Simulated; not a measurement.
# How long does HSE06 take for MoH2S2O2?

MoH2S2O2 has 7 atoms, and is taken here with a charge of −1 and with spin multiplicity 2. A run at the HSE06/cc-pVTZ-DK level (233 basis functions) needed 24 s, on 4 threads of an Arm Neoverse V2. Every run below took under a minute.

Neighbour distances: Mo–S 2.10 Å, Mo–O 1.86 Å, O–H 0.96 Å. Single point with forces, run with an electronic-structure code. Settings: cc-pVTZ-DK (233 functions); unrestricted; scalar-relativistic. HSE06 took 24 s on 4 threads of an Arm Neoverse V2. Result: energy −4998.28989 hartree.

Another geometry was used too. Neighbour distances: Mo–S 2.11 Å, Mo–O 1.85 Å, O–H 0.97 Å. Single point, computed with an electronic-structure code. Settings: def2-TZVPD (230 functions); unrestricted; no search from other starts; core potential. PBE0 took 16 s on 2 threads of an Arm Neoverse V1. Result: energy −1016.11506 hartree.

The HSE06/cc-pVTZ-DK run was launched with `dft run in.yaml --threads 4 --pin off --events-out ev --progress --plain --max-ram 10444MiB`.

Times are wall-clock times, each measured once on a host shared with other jobs, which makes it rough. The times of the program are those of a development build of December 2026. Unless noted, its times include a search for a lower state from other starts. The results hold for the settings shown, and need not be converged.
